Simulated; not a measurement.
How long does CCSDTQ take for CH2Ga?

CH2Ga has 4 atoms, and is taken here as neutral and with spin multiplicity 6, which need not be its ground state. A run at the CCSDTQ/cc-pVDZ level (51 basis functions) finished in 26 s, on one NVIDIA H100 GPU and 2 threads of an AMD EPYC 7R13 (Zen 3). Every run below took under a minute.

Neighbour distances: Ga–C 1.98 Å, C–H 1.09 Å. Single points, run with an electronic-structure code.

Method    Basis                    Energy (hartree)  Correlation energy (hartree)  Dipole (D)  Wall time  Hardware                                            Notes
PBE       cc-pVTZ (101 functions)  −1963.43999       –                             –           4.5 s      1 × NVIDIA H100 + 2 threads, AMD EPYC 7R13 (Zen 3)  unrestricted
r²SCAN    cc-pVTZ (101 functions)  −1963.77327       –                             3.96        6.5 s      1 × NVIDIA H100 + 2 threads, AMD EPYC 7R13 (Zen 3)  unrestricted; also forces
HF        cc-pVTZ (101 functions)  −1962.02743       –                             –           1.1 s      1 thread, AMD EPYC 7R13 (Zen 3)                     unrestricted
B3LYP     cc-pVTZ (101 functions)  −1963.83877       –                             –           9.0 s      1 × NVIDIA H100 + 2 threads, AMD EPYC 7R13 (Zen 3)  unrestricted
BHLYP     cc-pVTZ (101 functions)  −1963.74952       –                             –           7.0 s      1 × NVIDIA H100 + 2 threads, AMD EPYC 7R13 (Zen 3)  unrestricted
PBE0      cc-pVTZ (101 functions)  −1963.49889       –                             4.00        4.3 s      1 × NVIDIA H100 + 2 threads, AMD EPYC 7R13 (Zen 3)  unrestricted; also forces
B2PLYP    cc-pVTZ (101 functions)  −1963.34222       –                             –           7.0 s      1 × NVIDIA H100 + 2 threads, AMD EPYC 7R13 (Zen 3)  15 frozen orbitals; unrestricted
RPA@PBE   cc-pVTZ (101 functions)  −1962.30585       −0.30689                      –           6.5 s      1 × NVIDIA H100 + 2 threads, AMD EPYC 7R13 (Zen 3)  15 frozen orbitals; unrestricted
CCSD(T)   cc-pVTZ (101 functions)  −1962.19142       −0.16397                      –           11 s       1 × NVIDIA H100 + 2 threads, AMD EPYC 7R13 (Zen 3)  15 frozen orbitals; unrestricted; also forces
CCSDT(Q)  cc-pVTZ (101 functions)  −1962.19221       −0.16475                      –           25 s       1 × NVIDIA H100 + 2 threads, AMD EPYC 7R13 (Zen 3)  15 frozen orbitals; unrestricted
CCSDTQ    cc-pVDZ (51 functions)   −1962.07589       −0.13968                      –           26 s       1 × NVIDIA H100 + 2 threads, AMD EPYC 7R13 (Zen 3)  15 frozen orbitals; restricted open-shell

No ratio to PBE/cc-pVTZ is drawn for the higher levels, because of different settings or searches for a lower state. CCSDT(Q)/cc-pVTZ lies 0.79 millihartree below CCSD(T)/cc-pVTZ.

The CCSDTQ/cc-pVDZ run was launched with:
    dft run in.yaml --threads 2 --pin off --events-out ev --progress --plain --max-ram 24576MiB --backend cuda --devices 0, --max-vram 18GiB

Each time is the wall time of a single run on a host shared with other jobs, which makes it rough. Other jobs may have used the GPU too. The times of the program are those of a development build of December 2026. Unless noted, its times include a search for a lower state from other starts. The results hold for the settings shown, and need not be converged.
